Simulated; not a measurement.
C5H4FNO: results and run times by method

C5H4FNO (SMILES O=Cc1ccc(F)[nH]1) has 12 atoms, and is taken here as neutral and with spin multiplicity 1. A run at the CCSD(T)/def2-SVP level (132 basis functions) finished in 62 s, on 2 threads of an Arm Neoverse V1. Every run below took under five minutes.

Neighbour distances include: C–F 1.32 Å, C–O 1.22 Å, C–N 1.35 to 1.38 Å, C–C 1.39 to 1.44 Å. Single points, run with an electronic-structure code. Each run used 2 threads of an Arm Neoverse V1.

Method   Basis                       Energy (hartree)  Correlation energy (hartree)  HOMO–LUMO gap (eV)  Dipole (D)  Wall time  Notes
PBE0     def2-SVPD (198 functions)   −421.99733        –                             5.24                2.49        11 s       also forces
MP2      def2-TZVPP (304 functions)  −422.01828        −1.45792                      –                   –           18 s       8 frozen orbitals
CCSD(T)  def2-SVP (132 functions)    −421.31590        −1.24499                      –                   –           62 s       8 frozen orbitals

No ratio to PBE0/def2-SVPD is drawn for MP2/def2-TZVPP or CCSD(T)/def2-SVP, since the runs differ in settings.

Another geometry was used too. Neighbour distances include: C–F 1.33 Å, C–O 1.21 Å, C–N 1.34 to 1.38 Å, C–C 1.38 to 1.44 Å. Single point, computed with an electronic-structure code. Settings: def2-SVP (132 functions); no search from other starts. r²SCAN-D4 took 4.5 s on 2 threads of an Arm Neoverse V1. Result: energy −422.20972 hartree, HOMO–LUMO gap 3.87 eV.

The CCSD(T)/def2-SVP run was launched with:
    dft run input.yaml --threads 2 --pin off --max-ram 5220MiB --events-out events.jsonl --progress --plain --runs-dir runs

Each time is the wall time of a single run on a host shared with other jobs, which makes it rough. The times of the program are those of a development build of December 2026. Unless noted, its times include a search for a lower state from other starts. Results belong to these settings; their convergence is not shown here.
